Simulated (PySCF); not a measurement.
# The cost of calculations on C4H10N2Si

C4H10N2Si (SMILES C=CN1CCN[SiH2]1) has 17 atoms, and is taken here as neutral and with spin multiplicity 1. An NMR calculation at the PBE0/IGLO-II level (227 basis functions) finished in 19 s in PySCF, on 1 thread of an Arm Neoverse V1. Every run below took under a minute.

Neighbour distances include: Si–N 1.72 to 1.73 Å, C–N 1.37 to 1.45 Å, C–C 1.33 to 1.53 Å, Si–H 1.46 to 1.47 Å. NMR calculations, run with PySCF 2.14.0 (with in-house routines). Settings: density fitting. Hardware for each run: 1 thread of an Arm Neoverse V1.
- KT3 (pcSseg-1, 176 functions): 34 s; mean C shielding 108.7 ppm, mean H shielding 27.91 ppm, HOMO–LUMO gap 4.16 eV
- PBE0 (IGLO-II, 227 functions): 19 s; mean C shielding 108.9 ppm, mean H shielding 28.19 ppm, HOMO–LUMO gap 6.19 eV

No cost ratio is given, since the runs differ in settings.

Times are wall-clock times, each measured once on a host shared with other jobs, which makes it rough. The results hold for the settings shown, and need not be converged.
